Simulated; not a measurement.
# What PBE and CCSD(T) cost for GeH2F2

GeH2F2 has 5 atoms, and is taken here with a charge of +1 and with spin multiplicity 2. A run at the CCSD(T)/def2-TZVPP level (138 basis functions) needed 99 s, on 4 threads of an Intel Xeon at 2.5 GHz, building on an earlier run.

Neighbour distances: Ge–F 1.73 Å, Ge–H 1.53 Å. Single points, computed with an electronic-structure code. Settings: unrestricted. Each run used 4 threads of an Intel Xeon at 2.5 GHz.
- PBE-D4 (def2-TZVP, 122 functions; no search from other starts; started from an earlier run): 5.0 s; energy −2277.10212 hartree
- r²SCAN-D4 (def2-TZVP, 122 functions; no search from other starts; started from an earlier run): 7.0 s; energy −2277.50917 hartree
- PBE0-D4 (def2-TZVP, 122 functions): 8.1 s; energy −2277.13425 hartree
- CCSD(T) (def2-TZVPP, 138 functions; 11 frozen orbitals; no search from other starts; started from an earlier run): 99 s; energy −2275.88163 hartree, correlation energy −0.77779 hartree

No ratio to PBE-D4/def2-TZVP is drawn for r²SCAN-D4/def2-TZVP, PBE0-D4/def2-TZVP or CCSD(T)/def2-TZVPP, because of different settings or a start from an earlier run.

The CCSD(T)/def2-TZVPP run was launched with `dft run in.yaml --threads 4 --pin off --events-out ev --progress --plain --max-ram 3916MiB`.

Each time is the wall time of a single run on a shared host, where other jobs can slow it. The times of the program are those of a development build of December 2026. Unless noted, its times include a search for a lower state from other starts. Results belong to these settings; their convergence is not shown here.
